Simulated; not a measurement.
# The cost of calculations on ScGaN2

The system is a crystal of composition ScGaN2. A run at the HSE06 level (4 atoms, 6×6×4 k mesh) needed 1.7 min, on 2 threads of an Intel Xeon Platinum 8488C (Sapphire Rapids). Every run below took under five minutes.

Cell: 4 atoms, space group P4/mmm, edges of 3.094, 3.094 and 4.398 Å, angles of 90°, 10.53 Å³ per atom. Single points with forces and stress, computed with an electronic-structure code. Settings: no spin polarisation.

| Method | Basis | k mesh | Gap (eV) | Pressure (GPa) | Wall time | Hardware | Notes |
| --- | --- | --- | --- | --- | --- | --- | --- |
| PBE | PAW, 420 eV | 6×6×4 | none | 4.8 | 1.1 s | 4 threads, Arm Neoverse N1 |  |
| r²SCAN | PAW, 500 eV | 8×8×6 | none | 0.0 | 6.8 s | 2 threads, Intel Xeon Platinum 8488C (Sapphire Rapids) | also bands on a path |
| HSE06 | PAW, 420 eV | 6×6×4 | 0.63 | −1.7 | 1.7 min | 2 threads, Intel Xeon Platinum 8488C (Sapphire Rapids) | also bands on a path |

No ratio to PBE is drawn for r²SCAN or HSE06, since the runs differ in hardware and settings. HSE06 gives a gap of 0.63 eV where PBE gives none.

Starting cell: 4 atoms, space group P4/mmm, edges of 3.116, 3.116 and 4.439 Å, angles of 90°, 10.77 Å³ per atom. Relaxation of cell and atoms, run with an electronic-structure code. Settings: plane waves to 500 eV with PAW; an 8×8×6 k mesh; no spin polarisation. r²SCAN took 22 s on 2 threads of an Intel Xeon Platinum 8488C (Sapphire Rapids). Result: relaxed volume 10.53 Å³/atom, no gap.

The HSE06 run was launched with `dft run input.yaml --threads 2 --pin off --max-ram 2211MiB --backend cpu --events-out ev --progress --plain --runs-dir out`.

Each time is the wall time of a single run on a host shared with other jobs, which makes it rough. The times of the program are those of a development build of December 2026. Gaps are read on the k mesh, which can miss the band edges. The results hold for the settings shown, and need not be converged.
